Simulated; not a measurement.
# C2H7InO3: results and run times by method

C2H7InO3 (SMILES CC[O][In]([OH])[OH]) has 13 atoms, and is taken here as neutral and with spin multiplicity 1. A run at the CCSD(T)/def2-SVP level (131 basis functions) needed 91 s, on 2 threads of an Intel Xeon at 2.5 GHz (Skylake/Cascade Lake). Every run below took under five minutes.

Neighbour distances include: In–O 1.99 to 2.01 Å, C–O 1.41 Å, C–C 1.52 Å, O–H 0.97 Å. Single points, computed with an electronic-structure code. Settings: core potential. Each one ran with 2 threads of an Intel Xeon at 2.5 GHz (Skylake/Cascade Lake).
- PBE0 (def2-SVPD, 197 functions; also forces): 28 s; energy −495.71074 hartree, HOMO–LUMO gap 5.80 eV, dipole 2.38 D
- MP2 (def2-TZVPP, 303 functions; 9 frozen orbitals): 35 s; energy −495.13601 hartree, correlation energy −1.36847 hartree
- CCSD(T) (def2-SVP, 131 functions; 9 frozen orbitals): 91 s; energy −494.39531 hartree, correlation energy −1.01607 hartree

No ratio to PBE0/def2-SVPD is drawn for MP2/def2-TZVPP or CCSD(T)/def2-SVP, since the runs differ in settings.

Another geometry was used too. Neighbour distances include: In–O 1.94 to 1.99 Å, C–O 1.40 Å, C–C 1.53 Å, O–H 0.96 Å. Single point, run with an electronic-structure code. Settings: def2-SVP (131 functions); no search from other starts; core potential. r²SCAN-D4 took 4.8 s on 2 threads of an Intel Xeon at 2.5 GHz (Skylake/Cascade Lake). Result: energy −495.91817 hartree.

The CCSD(T)/def2-SVP run was launched with `dft run input.yaml --threads 2 --pin off --max-ram 4350MiB --events-out events.jsonl --progress --plain --runs-dir runs`.

Times are wall-clock times, each measured once on a shared host, where other jobs can slow it. The times of the program are those of a development build of December 2026. Unless noted, its times include a search for a lower state from other starts. The results hold for the settings shown, and need not be converged.
